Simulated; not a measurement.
# C4H6AlCl: results and run times by method

C4H6AlCl (SMILES [CH][C][CH]1[Cl+][AlH-]1[CH3]) has 12 atoms, and is taken here as neutral and with spin multiplicity 1. A run at the CCSD(T)/def2-SVP level (122 basis functions) took 6.3 s, on 2 threads of an Intel Xeon 6975P-C (Granite Rapids). Every run below took under ten seconds.

Neighbour distances include: Al–Cl 2.47 Å, C–Cl 1.98 Å, Al–C 1.95 to 2.00 Å, C–C 1.22 to 1.42 Å. Single points, run with an electronic-structure code. Each one ran with 2 threads of an Intel Xeon 6975P-C (Granite Rapids).

| Method | Basis | Energy (hartree) | Correlation energy (hartree) | Wall time | Notes |
| --- | --- | --- | --- | --- | --- |
| MP2 | def2-TZVPP (292 functions) | −857.30772 | −0.91646 | 6.9 s | 14 frozen orbitals |
| CCSD(T) | def2-SVP (122 functions) | −856.79183 | −0.81512 | 6.3 s | 14 frozen orbitals |

No ratio is drawn from the two times, since the runs differ in settings.

Another geometry was used too. Neighbour distances include: Al–Cl 2.23 Å, C–Cl 1.90 Å, Al–C 1.98 to 2.04 Å, C–C 1.20 to 1.42 Å. Single point, run with an electronic-structure code. Settings: def2-SVP (122 functions); no search from other starts. r²SCAN-D4 took 1.3 s on 2 threads of an Intel Xeon 6975P-C (Granite Rapids). Result: energy −858.09950 hartree, HOMO–LUMO gap 4.22 eV.

The CCSD(T)/def2-SVP run was launched with `dft run input.yaml --threads 2 --pin off --max-ram 5220MiB --events-out events.jsonl --progress --plain --runs-dir runs`.

Each time is the wall time of a single run on a shared host, where other jobs can slow it. The times of the program are those of a development build of December 2026. Unless noted, its times include a search for a lower state from other starts. Results belong to these settings; their convergence is not shown here.
